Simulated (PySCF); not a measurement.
CH7BPS at 5 levels of theory: results, times and hardware

CH7BPS (SMILES CS[BH2-]P) has 11 atoms, and is taken here with a charge of −1 and with spin multiplicity 1. A run at the PBE0/def2-SVP level (99 basis functions) finished in 1.9 min in PySCF, on 1 thread of an Intel Xeon at 2.5 GHz (Skylake/Cascade Lake). Every run below took under five minutes.

Neighbour distances include: C–S 1.82 Å, B–S 1.93 Å, B–P 1.99 Å, P–H 1.38 Å. Single points with forces, computed with PySCF 2.14.0. Each one ran with 1 thread of an Intel Xeon at 2.5 GHz (Skylake/Cascade Lake).

Method  Basis                    Energy (hartree)  HOMO–LUMO gap (eV)  Wall time  Notes
PBE     6-31+G* (94 functions)   −806.28852        2.99                1.9 min
r²SCAN  6-31G** (99 functions)   −806.63089        5.34                2.6 min
HF      def2-SVP (99 functions)  −804.63810        12.17               29 s
B3LYP   6-31G* (82 functions)    −806.76762        6.46                78 s       Cartesian functions
PBE0    def2-SVP (99 functions)  −806.12602        6.49                1.9 min

No ratio to PBE/6-31+G* is drawn for r²SCAN/6-31G**, B3LYP/6-31G* or PBE0/def2-SVP, since the runs differ in settings. The highest filled level lies above zero in at least one run, where the extra charge is then held only by the finite basis. A busy host probably lengthened the run of PBE0/def2-SVP.

The PBE0/def2-SVP run was launched with:
    OMP_NUM_THREADS=1 python input.py

Times are wall-clock times, each measured once on a shared host, where other jobs can slow it. The results hold for the settings shown, and need not be converged.
